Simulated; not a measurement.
What PBE and PBE0 cost for Ca5Se4

Ca5Se4 has 9 atoms, and is taken here as neutral and with spin multiplicity 1. A run at the PBE0-D4/def2-TZVP level (372 basis functions) needed 56 s, on 4 threads of an Arm Neoverse V1. Every run below took under a minute.

Neighbour distances: Ca–Se 2.71 to 2.94 Å, Ca–Ca 3.42 to 4.20 Å. Single points, computed with an electronic-structure code. Settings: def2-TZVP (372 functions); no search from other starts. Each run used 4 threads of an Arm Neoverse V1.

Method     Energy (hartree)  HOMO–LUMO gap (eV)  Wall time  Notes
PBE-D4     −12992.21352      0.83                24 s       started from an earlier run
r²SCAN-D4  −12994.53585      0.88                58 s       started from an earlier run
PBE0-D4    −12992.74745      1.63                56 s

No ratio to PBE-D4 is drawn for r²SCAN-D4 or PBE0-D4, because of different settings or a start from an earlier run.

The PBE0-D4 run was launched with:
    dft run in.yaml --threads 4 --pin off --events-out ev --progress --plain --max-ram 6963MiB

Each time is the wall time of a single run on a host shared with other jobs, which makes it rough. The times of the program are those of a development build of December 2026. Results belong to these settings; their convergence is not shown here.
